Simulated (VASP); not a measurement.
# How long does r²SCAN take for Mo2Si5?

The system is a crystal of composition Mo2Si5. A run at the r²SCAN level (7 atoms, 6×8×8 k mesh) took 11 min in VASP, with 1 MPI rank on an AMD EPYC (Zen 5).

Cell: 7 atoms, space group Amm2, edges of 5.240, 4.689 and 4.689 Å, angles of 105.1°, 90° and 90°, 15.89 Å³ per atom. Single points with forces and stress, run with VASP 6.6.1. Settings: a 6×8×8 k mesh; no spin polarisation. Hardware for each run: 1 MPI rank on an AMD EPYC (Zen 5).

| Method | Basis | Gap (eV) | Pressure (GPa) | Largest force (eV/Å) | Wall time | Notes |
| --- | --- | --- | --- | --- | --- | --- |
| PBE | PAW (Mo_sv, Si), 500 eV | none | 0.1 | 0.012 | 2.8 min | also fields on a grid |
| r²SCAN | PAW (Mo_sv, Si), 550 eV | none | −2.0 | 0.120 | 11 min |  |

No ratio is drawn from the two times, since the runs differ in settings. The time of r²SCAN includes a first step with PBE, which took 2.7 min.

Each step of the r²SCAN run was launched with `mpirun -np 1 vasp_std > vasp.out`.

Times are wall-clock times, each measured once on a shared host, where other jobs can slow it. Results belong to these settings; their convergence is not shown here.
